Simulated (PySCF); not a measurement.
# ReH3O4 at 4 levels of theory: results, times and hardware

ReH3O4 has 8 atoms, and is taken here with a charge of +2 and with spin multiplicity 1. A run at the CAM-B3LYP level (103 basis functions) needed 12 s in PySCF, on 2 threads of an Arm Neoverse V1, building on an earlier run. Every run below took under a minute.

Neighbour distances: Re–O 1.67 to 1.78 Å, O–H 1.00 Å. Single points with forces, computed with PySCF 2.14.0. Settings: Re def2-SVP with ECP60, O def2-SVP, H def2-SVP (103 functions); density fitting; started from an earlier run. Hardware for each run: 2 threads of an Arm Neoverse V1.
- BLYP: 14 s; energy −380.04335 hartree, HOMO–LUMO gap 4.59 eV
- BP86: 10 s; energy −380.21525 hartree, HOMO–LUMO gap 4.62 eV
- CAM-B3LYP: 12 s; energy −379.87282 hartree, HOMO–LUMO gap 9.30 eV
- TPSSh: 13 s; energy −380.04048 hartree, HOMO–LUMO gap 5.59 eV

No ratio to BLYP is drawn for CAM-B3LYP or TPSSh, because of a start from an earlier run.

The CAM-B3LYP run was launched with `OMP_NUM_THREADS=2 python run.py`.

Times are wall-clock times, each measured once on a shared host, where other jobs can slow it. Results belong to these settings; their convergence is not shown here.
